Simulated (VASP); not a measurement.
# ScTa3 at 2 levels of theory: results, times and hardware

The system is a crystal of composition ScTa3. A run at the r²SCAN level (4 atoms, 6×6×6 k mesh) took 78 s in VASP, with 1 MPI rank on an Intel Xeon Platinum 8488C (Sapphire Rapids).

Starting cell: 4 atoms, space group Pm-3m, edges of 4.104 Å, angles of 90°, 17.28 Å³ per atom. Relaxation of cell and atoms, run with VASP 6.6.1. Settings: plane waves to 500 eV with PAW (Sc_sv, Ta_pv); a 4×4×4 k mesh; no spin polarisation. PBE took 54 s with 1 MPI rank on an AMD EPYC (Zen 5). Result: relaxed volume 19.53 Å³/atom, no gap.

Another cell: 4 atoms, space group Pm-3m, edges of 4.257 Å, angles of 90°, 19.29 Å³ per atom. Single point with fields on a grid, computed with VASP 6.6.1. Settings: plane waves to 520 eV with PAW (Sc_sv, Ta_pv); a 6×6×6 k mesh; no spin polarisation. r²SCAN took 78 s with 1 MPI rank on an Intel Xeon Platinum 8488C (Sapphire Rapids). Result: no gap, pressure 0.5 GPa.

The time of r²SCAN includes a first step with PBE, which took 17 s.

Each step of the r²SCAN run was launched with `mpirun -np 1 vasp_std > vasp.out`.

Times are wall-clock times, each measured once on a shared host, where other jobs can slow it. The results hold for the settings shown, and need not be converged.
